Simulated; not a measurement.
Timings for CH6AlBS: BLYP, CCSD(T) and more

CH6AlBS (SMILES [BH2][AlH][S]C) has 10 atoms, and is taken here as neutral and with spin multiplicity 1. A run at the CCSD(T)/def2-TZVPP level (230 basis functions) needed 71 s, on 2 threads of an Intel Xeon Platinum 8259CL (Cascade Lake).

Neighbour distances include: Al–S 2.18 Å, C–S 1.82 Å, Al–B 2.12 Å, Al–H 1.59 Å. Single points, computed with an electronic-structure code. Each run used 2 threads of an Intel Xeon Platinum 8259CL (Cascade Lake).

Method      Basis                       Energy (hartree)  Correlation energy (hartree)  HOMO–LUMO gap (eV)  Dipole (D)  Wall time  Notes
BLYP-D4     def2-TZVPP (230 functions)  −707.18312        –                             2.47                –           3.3 s
revPBE-D4   def2-TZVPP (230 functions)  −707.08509        –                             2.52                –           3.0 s
B97M-V      def2-TZVPP (230 functions)  −707.06577        –                             2.92                –           11 s
r²SCAN-D4   def2-TZVPP (230 functions)  −707.11062        –                             3.00                1.83        6.0 s      also forces
HSE06-D4    def2-TZVPP (230 functions)  −706.85383        –                             3.77                –           4.8 s
PBE0-D4     def2-TZVPP (230 functions)  −706.87255        –                             4.56                –           4.3 s
r²SCAN0-D4  def2-TZVPP (230 functions)  −707.09949        –                             4.90                –           7.0 s
B2PLYP      def2-TZVPP (230 functions)  −706.89719        –                             –                   –           8.0 s      12 frozen orbitals
MP2         def2-QZVPP (434 functions)  −706.11789        −0.56657                      –                   –           29 s       12 frozen orbitals
RPA@PBE     def2-TZVPP (230 functions)  −706.44812        −0.96484                      –                   –           7.0 s      12 frozen orbitals
CCSD(T)     def2-TZVPP (230 functions)  −706.13876        −0.60879                      –                   –           71 s       12 frozen orbitals

With matching settings and hardware, B2PLYP/def2-TZVPP took about 2.4 times as long as BLYP-D4/def2-TZVPP, RPA@PBE/def2-TZVPP about 2.1 times and CCSD(T)/def2-TZVPP about 21 times. No ratio to BLYP-D4/def2-TZVPP is drawn for r²SCAN-D4/def2-TZVPP or MP2/def2-QZVPP, since the runs differ in settings.

The CCSD(T)/def2-TZVPP run was launched with:
    dft run in.yaml --threads 2 --pin off --events-out ev --progress --plain --max-ram 4352MiB

Times are wall-clock times, each measured once on a shared host, where other jobs can slow it. The program was a development build of December 2026, and later builds may differ in speed. Unless noted, its times include a search for a lower state from other starts. Results belong to these settings; their convergence is not shown here.
